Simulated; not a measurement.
# What PBE and HSE06 cost for AlN

The system is a crystal of composition AlN. A run at the HSE06 level (8 atoms, 4×3×3 k mesh) took 7.1 s, on 4 threads of an Intel Xeon Platinum 8488C (Sapphire Rapids).

Cell: 8 atoms, space group Cmc2_1, edges of 3.250, 5.210 and 5.253 Å, angles of 90°, 11.12 Å³ per atom. Single points, run with an electronic-structure code. Settings: plane waves to 420 eV with PAW; a 4×3×3 k mesh; no spin polarisation. Each one ran with 4 threads of an Intel Xeon Platinum 8488C (Sapphire Rapids).

| Method | Gap (eV) | Wall time | Notes |
| --- | --- | --- | --- |
| PBE | 3.46 | 0.71 s | also fields on a grid |
| HSE06 | 4.79 | 7.1 s |  |
| PBE0 | 5.51 | 7.1 s |  |

No ratio to PBE is drawn for HSE06 or PBE0, since the runs differ in settings. From PBE to HSE06 the gap goes from 3.46 to 4.79 eV.

The HSE06 run was launched with `dft run input.yaml --threads 4 --pin off --max-ram 11264MiB --backend cpu --events-out ev --progress --plain --runs-dir out`.

Times are wall-clock times, each measured once on a host shared with other jobs, which makes it rough. The times of the program are those of a development build of December 2026. Gaps are read on the k mesh, which can miss the band edges. Results belong to these settings; their convergence is not shown here.
